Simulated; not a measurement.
# Timings for B2PH: PBE, CCSDT(Q) and more

B2PH has 4 atoms, and is taken here as neutral and with spin multiplicity 1. A run at the CCSDT(Q)/cc-pVDZ level (51 basis functions) needed 13 s, on 1 thread of an Intel Xeon Platinum 8581C (Emerald Rapids). Every run below took under a minute.

Neighbour distances: B–P 1.76 Å, B–B 1.55 Å, B–H 1.18 Å. Single points, run with an electronic-structure code. Hardware for each run: 1 thread of an Intel Xeon Platinum 8581C (Emerald Rapids).

| Method | Basis | Energy (hartree) | Correlation energy (hartree) | Wall time | Notes |
| --- | --- | --- | --- | --- | --- |
| BLYP | cc-pVDZ (51 functions) | −391.51970 | – | 2.0 s | unrestricted |
| PBE | cc-pVDZ (51 functions) | −391.29582 | – | 2.8 s | unrestricted |
| r²SCAN | cc-pVDZ (51 functions) | −391.47062 | – | 4.1 s | unrestricted |
| HF | cc-pVDZ (51 functions) | −390.59582 | – | 1.8 s | unrestricted |
| B3LYP | cc-pVDZ (51 functions) | −391.55709 | – | 2.3 s | unrestricted |
| PBE0 | cc-pVDZ (51 functions) | −391.32534 | – | 3.0 s | unrestricted |
| ωB97M-V | cc-pVDZ (51 functions) | −391.47613 | – | 13 s | unrestricted |
| B2PLYP | cc-pVDZ (51 functions) | −391.33265 | – | 8.0 s | 7 frozen orbitals; unrestricted |
| MP2 | def2-SVP (51 functions) | −390.64978 | −0.20769 | 0.99 s | 7 frozen orbitals; unrestricted; no search from other starts; also forces |
| RPA@PBE | cc-pVDZ (51 functions) | −391.01609 | −0.49599 | 4.9 s | 7 frozen orbitals; unrestricted |
| FIC-NEVPT4(SD)(8,8) | cc-pVDZ (51 functions) | −390.87966 | – | 15 s | frozen core |
| CCSD(T) | cc-pVDZ (51 functions) | −390.89237 | −0.34436 | 4.8 s | no frozen orbitals; density fitting; also forces |
| CCSDT(Q) | cc-pVDZ (51 functions) | −390.88751 | −0.33948 | 13 s | 7 frozen orbitals |

At the same numerical settings on the same kind of machine, CCSDT(Q)/cc-pVDZ took about 0.87 times as long as FIC-NEVPT4(SD)(8,8)/cc-pVDZ. A ratio under one can come from fewer iterations or a quieter host. No ratio to FIC-NEVPT4(SD)(8,8)/cc-pVDZ is drawn for CCSD(T)/cc-pVDZ, since the runs differ in settings. ⟨S²⟩ of the unrestricted determinant reaches 1.45, against 0.00 for a pure spin state.

The CCSDT(Q)/cc-pVDZ run was launched with `dft run in.yaml --threads 1 --pin off --events-out ev --progress --plain --max-ram 2393MiB`.

Times are wall-clock times, each measured once on a shared host, where other jobs can slow it. The times of the program are those of a development build of December 2026. Unless noted, its times include a search for a lower state from other starts. The results hold for the settings shown, and need not be converged.
